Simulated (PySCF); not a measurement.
# Timings for C2H4OS: M06, HSE06 and more

C2H4OS (SMILES [CH2]C=O.[SH-]) has 8 atoms, and is taken here with a charge of −1 and with spin multiplicity 2. A run at the HSE06/ma-def2-TZVP level (170 basis functions) needed 15 s in PySCF, on 1 thread of an Arm Neoverse V1.

Neighbour distances: C–O 1.24 Å, C–C 1.41 Å, S–H 1.35 Å, C–H 1.09 to 1.12 Å. No bond of normal length joins C2H3O and HS, which come within 2.62 Å. Single points, run with PySCF 2.14.0 (with in-house routines). Settings: ma-def2-TZVP (170 functions); unrestricted; density fitting. Hardware for each run: 1 thread of an Arm Neoverse V1.

| Method | Energy (hartree) | Wall time |
| --- | --- | --- |
| HSE06 | −551.81875 | 15 s |
| M06 | −551.98587 | 26 s |
| ωB97X-D3(BJ) | −552.16093 | 9.8 s |

No ratio to HSE06 is drawn for M06 or ωB97X-D3(BJ), because of different settings or possibly different loads on the hosts.

Times are wall-clock times, each measured once on a host shared with other jobs, which makes it rough. The results hold for the settings shown, and need not be converged.
